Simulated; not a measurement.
# How long does CCSD(T) take for C3H5S?

C3H5S has 9 atoms, and is taken here with a charge of +1 and with spin multiplicity 1. A run at the CCSD(T)/def2-TZVPP level (205 basis functions) needed 61 s, on 2 threads of an Arm Neoverse V1.

Neighbour distances: C–S 1.62 to 1.86 Å, C–C 1.44 to 1.45 Å, C–H 1.09 to 1.10 Å. Single points, computed with an electronic-structure code. Settings: def2-TZVPP (205 functions). Hardware for each run: 2 threads of an Arm Neoverse V1.
- PBE-D4: 2.0 s; energy −514.92515 hartree
- r²SCAN-D4: 4.6 s; energy −515.14785 hartree
- B3LYP-D4: 2.5 s; energy −515.27297 hartree
- PBE0-D4: 2.9 s; energy −514.96615 hartree, HOMO–LUMO gap 5.90 eV
- ωB97M-V: 9.0 s; energy −515.16111 hartree
- CCSD(T) (8 frozen orbitals): 61 s; energy −514.50707 hartree, correlation energy −0.72176 hartree

On like hardware and at like settings, r²SCAN-D4 took about 2.2 times as long as PBE-D4, ωB97M-V about 4.4 times and CCSD(T) about 30 times.

The CCSD(T) run was launched with `dft run in.yaml --threads 2 --pin off --events-out ev --progress --plain --max-ram 4352MiB`.

Each time is the wall time of a single run on a shared host, where other jobs can slow it. The times of the program are those of a development build of December 2026. Unless noted, its times include a search for a lower state from other starts. The results hold for the settings shown, and need not be converged.
